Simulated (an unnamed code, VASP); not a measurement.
# BaTiS3 at 2 levels of theory: results, times and hardware

The system is a crystal of composition BaTiS3. A relaxation of cell and atoms at the r²SCAN level (10 atoms, 6×6×6 k mesh) needed 2.7 min in the unnamed code, on 2 threads of an Arm Neoverse V2, building on an earlier run.

Starting cell: 10 atoms, space group P6_3/mmc, edges of 6.851, 6.851 and 5.857 Å, angles of 90°, 90° and 120°, 23.81 Å³ per atom. Relaxation of cell and atoms, run with the unnamed code. Further output: DOS, Bader charges, populations and fields on a grid. Settings: plane waves to 500 eV with PAW; a 6×6×6 k mesh; no spin polarisation; started from an earlier run. r²SCAN took 2.7 min on 2 threads of an Arm Neoverse V2. Result: relaxed volume 23.23 Å³/atom, gap 0.08 eV.

Another cell: 10 atoms, space group P6_3/mmc, edges of 6.756, 6.756 and 5.798 Å, angles of 90°, 90° and 120°, 22.92 Å³ per atom. Single point with forces and stress, run with VASP 6.6.1. Settings: plane waves to 500 eV with PAW (Ba_sv, S, Ti_sv); a 3×3×3 k mesh; no spin polarisation; PBE with 1 MPI rank on an AMD EPYC 7R13 (Zen 3). Result: gap 0.02 eV, pressure 1.8 GPa, largest force 0.159 eV/Å.

The r²SCAN run was launched with `dft run input.yaml --threads 2 --pin off --max-ram 3584MiB --backend cpu --events-out ev --progress --plain --runs-dir out`.

Each time is the wall time of a single run on a shared host, where other jobs can slow it. The times of the unnamed code are those of a development build of December 2026. Gaps are read on the k mesh, which can miss the band edges. Results belong to these settings; their convergence is not shown here.
